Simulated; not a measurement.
B3SiHBr: results and run times by method

B3SiHBr (SMILES Br[B]B1B[Si]1) has 6 atoms, and is taken here as neutral and with spin multiplicity 2. A run at the r²SCAN-D4/def2-SVP level (97 basis functions) needed 5.4 s, on 2 threads of an Arm Neoverse V1. Every run below took under ten seconds.

Neighbour distances: B–Br 1.86 Å, B–Si 1.99 to 2.15 Å, B–B 1.48 to 1.52 Å, B–H 1.17 Å. Single points, run with an electronic-structure code. Settings: unrestricted. Each run used 2 threads of an Arm Neoverse V1.

Method     Basis                    Energy (hartree)  Wall time  Notes
r²SCAN-D4  def2-SVP (97 functions)  −2938.14208       5.4 s      no search from other starts
HF         STO-3G (43 functions)    −2903.78323       3.6 s

No ratio is drawn from the two times, since the runs differ in settings. ⟨S²⟩ of the unrestricted determinant reaches 1.36, against 0.75 for a pure spin state.

The r²SCAN-D4/def2-SVP run was launched with:
    dft run input.yaml --threads 2 --pin off --max-ram 4350MiB --events-out events.jsonl --progress --plain --runs-dir runs

Each time is the wall time of a single run on a host shared with other jobs, which makes it rough. The times of the program are those of a development build of December 2026. Unless noted, its times include a search for a lower state from other starts. Results belong to these settings; their convergence is not shown here.
